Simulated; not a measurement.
# The cost of calculations on C3H9F2NbO3

C3H9F2NbO3 (SMILES C[O][Nb]([F])([F])([O]C)[O]C) has 18 atoms, and is taken here as neutral and with spin multiplicity 1. A run at the CCSD(T)/def2-TZVPP level (430 basis functions) took 41 s, on one NVIDIA H100 GPU and 4 threads of an AMD EPYC 7R13 (Zen 3). Every run below took under a minute.

Neighbour distances: Nb–F 1.89 to 1.90 Å, Nb–O 1.86 to 1.88 Å, C–O 1.39 to 1.40 Å, C–H 1.09 to 1.10 Å. Single points, run with an electronic-structure code. Settings: core potential. Hardware for each run: one NVIDIA H100 GPU and 4 threads of an AMD EPYC 7R13 (Zen 3).

| Method | Basis | Energy (hartree) | Correlation energy (hartree) | HOMO–LUMO gap (eV) | Dipole (D) | Wall time | Notes |
| --- | --- | --- | --- | --- | --- | --- | --- |
| BLYP-D4 | def2-TZVPP (430 functions) | −602.48126 | – | 4.63 | – | 3.3 s |  |
| revPBE-D4 | def2-TZVPP (430 functions) | −602.48621 | – | 4.64 | – | 3.6 s |  |
| B97M-V | def2-TZVPP (430 functions) | −602.45152 | – | 5.13 | – | 4.9 s |  |
| r²SCAN-D4 | def2-TZVPP (430 functions) | −602.35842 | – | 5.03 | 3.56 | 5.5 s | also forces |
| BHLYP-D4 | def2-TZVPP (430 functions) | −602.20733 | – | 9.34 | – | 3.6 s |  |
| HSE06-D4 | def2-TZVPP (430 functions) | −601.96165 | – | 6.13 | – | 3.4 s |  |
| PBE0-D4 | def2-TZVPP (430 functions) | −601.98860 | – | 6.92 | – | 3.6 s |  |
| B2PLYP | def2-TZVPP (430 functions) | −602.13171 | – | – | – | 4.6 s | 8 frozen orbitals |
| MP2 | def2-QZVPP (807 functions) | −601.57560 | −2.39482 | – | – | 10 s | 8 frozen orbitals |
| RPA@PBE | def2-TZVPP (430 functions) | −602.39123 | −3.39389 | – | – | 5.5 s | 8 frozen orbitals |
| CCSD(T) | def2-TZVPP (430 functions) | −601.46573 | −2.31528 | – | – | 41 s | 8 frozen orbitals |

No ratio to BLYP-D4/def2-TZVPP is drawn for the higher levels, because of different settings or a GPU on a shared host. A busy host probably lengthened the run of RPA@PBE/def2-TZVPP.

The CCSD(T)/def2-TZVPP run was launched with `dft run in.yaml --threads 4 --pin off --events-out ev --progress --plain --max-ram 46080MiB --backend cuda --devices 0, --max-vram 37GiB`.

Times are wall-clock times, each measured once on a host shared with other jobs, which makes it rough. Other jobs may have used the GPU too. The program was a development build of December 2026, and later builds may differ in speed. Unless noted, its times include a search for a lower state from other starts. The results hold for the settings shown, and need not be converged.
